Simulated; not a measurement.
# How long does PBE0 take for C6H16GaN?

C6H16GaN has 24 atoms, and is taken here as neutral and with spin multiplicity 3, which need not be its ground state. A run at the PBE0-D4/def2-TZVP level (361 basis functions) took 36 s, on 4 threads of an Arm Neoverse V2.

Neighbour distances include: Ga–N 1.86 Å, Ga–C 1.99 to 2.00 Å, C–N 1.45 Å, C–C 1.54 Å. Single points, run with an electronic-structure code. Settings: def2-TZVP (361 functions); unrestricted; no search from other starts. Hardware for each run: 4 threads of an Arm Neoverse V2.

| Method | Energy (hartree) | Wall time | Notes |
| --- | --- | --- | --- |
| PBE-D4 | −2217.15887 | 13 s | started from an earlier run |
| r²SCAN-D4 | −2217.65385 | 52 s | started from an earlier run |
| PBE0-D4 | −2217.23895 | 36 s |  |

No ratio to PBE-D4 is drawn for r²SCAN-D4 or PBE0-D4, because of different settings or a start from an earlier run.

The PBE0-D4 run was launched with `dft run in.yaml --threads 4 --pin off --events-out ev --progress --plain --max-ram 6963MiB`.

Each time is the wall time of a single run on a host shared with other jobs, which makes it rough. The times of the program are those of a development build of December 2026. Results belong to these settings; their convergence is not shown here.
